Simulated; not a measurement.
# How long does r²SCAN take for AgNH2S?

AgNH2S (SMILES N=[S+][AgH-]) has 5 atoms, and is taken here as neutral and with spin multiplicity 1. A run at the r²SCAN-D4/def2-SVP level (73 basis functions) finished in 5.7 s, on 1 thread of an AMD EPYC (Zen 3). Every run below took under ten seconds.

Neighbour distances: Ag–S 2.39 Å, N–S 1.55 Å, Ag–H 1.56 Å, N–H 1.02 Å. Single points, computed with an electronic-structure code. Each run used 1 thread of an AMD EPYC (Zen 3).

| Method | Basis | Energy (hartree) | Wall time | Notes |
| --- | --- | --- | --- | --- |
| r²SCAN-D4 | def2-SVP (73 functions) | −600.83907 | 5.7 s | no search from other starts; core potential |
| HF | STO-3G (43 functions) | −5594.47482 | 4.8 s |  |

No cost ratio is given, since the runs differ in settings. A busy host probably lengthened the run of HF/STO-3G.

The r²SCAN-D4/def2-SVP run was launched with `dft run input.yaml --threads 1 --pin off --max-ram 2610MiB --events-out events.jsonl --progress --plain --runs-dir runs`.

Each time is the wall time of a single run on a host shared with other jobs, which makes it rough. The program was a development build of December 2026, and later builds may differ in speed. Unless noted, its times include a search for a lower state from other starts. Results belong to these settings; their convergence is not shown here.
